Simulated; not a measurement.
The cost of calculations on C3Ge

C3Ge has 4 atoms, and is taken here as neutral and with spin multiplicity 3, which need not be its ground state. A run at the CCSD(T)/def2-TZVPP level (141 basis functions) finished in 54 s, on 4 threads of an Arm Neoverse V1, building on an earlier run. Every run below took under a minute.

Neighbour distances: Ge–C 2.05 Å, C–C 1.37 to 1.52 Å. Single points, run with an electronic-structure code. Settings: unrestricted; no search from other starts. Hardware for each run: 4 threads of an Arm Neoverse V1.

Method     Basis                       Energy (hartree)  Correlation energy (hartree)  Wall time  Notes
PBE-D4     def2-TZVP (141 functions)   −2190.65952       –                             1.8 s      started from an earlier run
r²SCAN-D4  def2-TZVP (141 functions)   −2191.03377       –                             4.3 s      started from an earlier run
HF         6-31G (54 functions)        −2188.31879       –                             0.35 s
B3LYP-D4   def2-TZVP (141 functions)   −2191.15584       –                             2.1 s      started from an earlier run
PBE0-D4    def2-TZVP (141 functions)   −2190.70650       –                             2.2 s      started from an earlier run
ωB97M-V    def2-TZVP (141 functions)   −2190.95948       –                             7.0 s      started from an earlier run
MP2        def2-TZVP (141 functions)   −2189.39554       −0.61701                      1.5 s      12 frozen orbitals; started from an earlier run
RPA@PBE    def2-TZVP (141 functions)   −2189.70757       −0.98995                      2.2 s      12 frozen orbitals; started from an earlier run
CCSD(T)    def2-TZVPP (141 functions)  −2189.44611       −0.66757                      54 s       12 frozen orbitals; started from an earlier run

No ratio to PBE-D4/def2-TZVP is drawn for the higher levels, because of different settings or a start from an earlier run.

The CCSD(T)/def2-TZVPP run was launched with:
    dft run in.yaml --threads 4 --pin off --events-out ev --progress --plain --max-ram 3916MiB

Each time is the wall time of a single run on a host shared with other jobs, which makes it rough. The program was a development build of December 2026, and later builds may differ in speed. Results belong to these settings; their convergence is not shown here.
